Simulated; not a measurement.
# Timings for In4P3N: PBE, HSE06 and more

The system is a crystal of composition In4P3N. A run at the HSE06 level (8 atoms, 4×2×4 k mesh) needed 2.6 min, on 4 threads of an Intel Xeon Platinum 8488C (Sapphire Rapids).

Cell: 8 atoms, space group Pmm2, edges of 4.010, 8.092 and 5.627 Å, angles of 90°, 22.83 Å³ per atom. Single points with forces, stress and bands on a path, computed with an electronic-structure code. Settings: no spin polarisation. Each run used 4 threads of an Intel Xeon Platinum 8488C (Sapphire Rapids).

| Method | Basis | k mesh | Gap (eV) | Pressure (GPa) | Largest force (eV/Å) | Wall time | Notes |
| --- | --- | --- | --- | --- | --- | --- | --- |
| PBE | PAW, 420 eV | 6×4×4 | none | 2.1 | 0.066 | 17 s | also fields on a grid |
| r²SCAN | PAW, 500 eV | 6×4×4 | none | 0.0 | 0.004 | 15 s | also fields on a grid |
| HSE06 | PAW, 420 eV | 4×2×4 | 0.11 | −0.4 | 0.071 | 2.6 min |  |

No ratio to PBE is drawn for r²SCAN or HSE06, since the runs differ in settings.

Starting cell: 8 atoms, space group Pmm2, edges of 4.048, 8.159 and 5.687 Å, angles of 90°, 23.48 Å³ per atom. Relaxation of cell and atoms, run with an electronic-structure code. Settings: plane waves to 500 eV with PAW; a 6×4×4 k mesh; no spin polarisation. r²SCAN took 50 s on 4 threads of an Intel Xeon Platinum 8488C (Sapphire Rapids). Result: relaxed volume 22.83 Å³/atom, no gap.

The HSE06 run was launched with `dft run input.yaml --threads 4 --pin off --max-ram 6451MiB --backend cpu --events-out ev --progress --plain --runs-dir out`.

Times are wall-clock times, each measured once on a shared host, where other jobs can slow it. The program was a development build of December 2026, and later builds may differ in speed. Gaps are read on the k mesh, which can miss the band edges. The results hold for the settings shown, and need not be converged.
